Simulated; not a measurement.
# In8P8 at 3 levels of theory: results, times and hardware

The system is an interface cell of composition In8P8. A run at the HSE06 level (16 atoms, 6×6×1 k mesh) needed 15 s, on one NVIDIA H100 GPU and 2 threads of an AMD EPYC 7R13 (Zen 3).

Cell: 16 atoms, edges of 4.214, 4.214 and 27.538 Å, angles of 90°, 90° and 120°. Single points, computed with an electronic-structure code. Settings: plane waves to 420 eV with PAW (an earlier set); no spin polarisation. Hardware for each run: one NVIDIA H100 GPU and 2 threads of an AMD EPYC 7R13 (Zen 3).
- PBE-D3(BJ) (9×9×1 mesh; also forces): 8.3 s; gap 0.45 eV
- HSE06 (6×6×1 mesh): 15 s; gap 1.20 eV

No cost ratio is given, since the runs differ in settings.

Another structure of this composition, at the start: 16 atoms, edges of 4.162, 4.162 and 27.188 Å, angles of 90°, 90° and 120°. Relaxation of the atoms and part of the cell, computed with an electronic-structure code. Settings: plane waves to 500 eV with PAW (an earlier set); a 9×9×2 k mesh; no spin polarisation. r²SCAN+rVV10 took 1.8 min on 4 threads of an Intel Xeon 6975P-C (Granite Rapids). Result: gap 1.07 eV.

The r²SCAN+rVV10 run was launched with `dft run input.yaml --threads 4 --pin off --max-ram 10240MiB --backend cpu --events-out ev --progress --plain --runs-dir out`.

Times are wall-clock times, each measured once on a shared host, where other jobs can slow it. Other jobs may have used the GPU too. The program was a development build of December 2026, and later builds may differ in speed. Gaps lie between the cell's highest filled and lowest empty level on the k mesh. The results hold for the settings shown, and need not be converged.
